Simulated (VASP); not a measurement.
# What PBE and r²SCAN cost for TlSnF3

The system is a crystal of composition TlSnF3. A run at the r²SCAN level (5 atoms, 6×6×4 k mesh) finished in 6.4 min in VASP, with 1 MPI rank on an Intel Xeon. Every run below took under ten minutes.

Cell: 5 atoms, space group P4mm, edges of 4.530, 4.530 and 5.869 Å, angles of 90°, 24.09 Å³ per atom. Single points with forces and stress, run with VASP 6.6.1. Settings: a 6×6×4 k mesh; no spin polarisation.
- PBE (plane waves to 600 eV with PAW (F, Sn_d, Tl_d)): 80 s with 1 MPI rank on an AMD EPYC (Zen 5); gap 2.94 eV, pressure 0.0 GPa, largest force 0.097 eV/Å
- r²SCAN (plane waves to 660 eV with PAW (F, Sn_d, Tl_d)): 6.4 min with 1 MPI rank on an Intel Xeon; gap 3.21 eV, pressure −2.4 GPa, largest force 0.402 eV/Å

No cost ratio is given, since the runs differ in hardware and settings. The time of r²SCAN includes a first step with PBE, which took 1.8 min.

Each step of the r²SCAN run was launched with `mpirun -np 1 vasp_std > vasp.out`.

Times are wall-clock times, each measured once on a shared host, where other jobs can slow it. Gaps are read on the k mesh, which can miss the band edges. The results hold for the settings shown, and need not be converged.
